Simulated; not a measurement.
# Timings for C4H14N2Ti: PBE, HSE06 and more

C4H14N2Ti has 21 atoms, and is taken here with a charge of +1 and with spin multiplicity 2. A run at the HSE06-D4/def2-TZVP level (315 basis functions) took 62 s, on 4 threads of an Intel Xeon at 2.8 GHz, building on an earlier run. Every run below took under five minutes.

Neighbour distances include: Ti–N 1.85 to 1.86 Å, Ti–C 2.74 to 2.91 Å, C–N 1.44 Å, Ti–H 1.72 to 1.73 Å. Single points, run with an electronic-structure code. Settings: def2-TZVP (315 functions); unrestricted; no search from other starts. Each one ran with 4 threads of an Intel Xeon at 2.8 GHz.

| Method | Energy (hartree) | Wall time | Notes |
| --- | --- | --- | --- |
| PBE-D4 | −1119.05818 | 11 s | started from an earlier run |
| HSE06-D4 | −1119.05897 | 62 s | started from an earlier run |
| PBE0-D4 | −1119.08339 | 64 s |  |

No ratio to PBE-D4 is drawn for HSE06-D4 or PBE0-D4, because of different settings or a start from an earlier run.

The HSE06-D4 run was launched with `dft run in.yaml --threads 4 --pin off --events-out ev --progress --plain --max-ram 4787MiB`.

Each time is the wall time of a single run on a host shared with other jobs, which makes it rough. The program was a development build of December 2026, and later builds may differ in speed. The results hold for the settings shown, and need not be converged.
